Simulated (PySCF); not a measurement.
# Timings for C3HN3S: mPW1PW91 and PBE0

C3HN3S (SMILES N#Cc1ncsn1) has 8 atoms, and is taken here as neutral and with spin multiplicity 1. An NMR calculation at the PBE0/pcSseg-1 level (131 basis functions) took 21 s in PySCF, on 1 thread of an Intel Xeon at 2.5 GHz.

Neighbour distances include: N–S 1.62 Å, C–S 1.74 Å, C–N 1.14 to 1.35 Å, C–C 1.42 Å. NMR calculation with field gradients and fields on a grid, run with PySCF 2.14.0 (with in-house routines). Settings: 3-21G (69 functions); density fitting. mPW1PW91 took 5.7 s on 1 thread of an Arm Neoverse V2. Result: mean C shielding 78.3 ppm, mean H shielding 23.82 ppm, HOMO–LUMO gap 6.54 eV.

Another geometry was used too. Neighbour distances include: N–S 1.58 Å, C–S 1.74 Å, C–N 1.15 to 1.40 Å, C–C 1.41 Å. The geometry need not be a minimum. NMR calculation, run with PySCF 2.14.0 (with in-house routines). Settings: pcSseg-1 (131 functions); density fitting. PBE0 took 21 s on 1 thread of an Intel Xeon at 2.5 GHz. Result: mean C shielding 38.8 ppm, mean H shielding 22.49 ppm, HOMO–LUMO gap 6.29 eV.

Times are wall-clock times, each measured once on a host shared with other jobs, which makes it rough. The results hold for the settings shown, and need not be converged.
